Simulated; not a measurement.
# How long does PBE0 take for CHB2Se?

CHB2Se (SMILES B=C=B[Se-]) has 5 atoms, and is taken here with a charge of −1 and with spin multiplicity 3, which need not be its ground state. A run at the PBE0/def2-TZVPD level (177 basis functions) needed 57 s, on 2 threads of an Intel Xeon Platinum 8488C (Sapphire Rapids). Every run below took under a minute.

Neighbour distances: B–Se 1.82 Å, B–C 1.35 to 1.42 Å, B–H 1.19 Å. Single point, computed with an electronic-structure code. Settings: def2-TZVPD (177 functions); unrestricted. PBE0 took 57 s on 2 threads of an Intel Xeon Platinum 8488C (Sapphire Rapids). Result: energy −2489.51631 hartree.

Another geometry was used too. Neighbour distances: B–Se 1.81 Å, B–C 1.35 to 1.39 Å, B–H 1.16 Å. Single point, run with an electronic-structure code. Settings: def2-SVPD (109 functions); unrestricted; no search from other starts. r²SCAN-D4 took 1.9 s on 2 threads of an Intel Xeon Platinum 8488C (Sapphire Rapids). Result: energy −2489.48158 hartree.

The PBE0/def2-TZVPD run was launched with `dft run input.yaml --threads 2 --pin off --max-ram 4350MiB --events-out events.jsonl --progress --plain --runs-dir runs`.

Each time is the wall time of a single run on a shared host, where other jobs can slow it. The program was a development build of December 2026, and later builds may differ in speed. Unless noted, its times include a search for a lower state from other starts. Results belong to these settings; their convergence is not shown here.
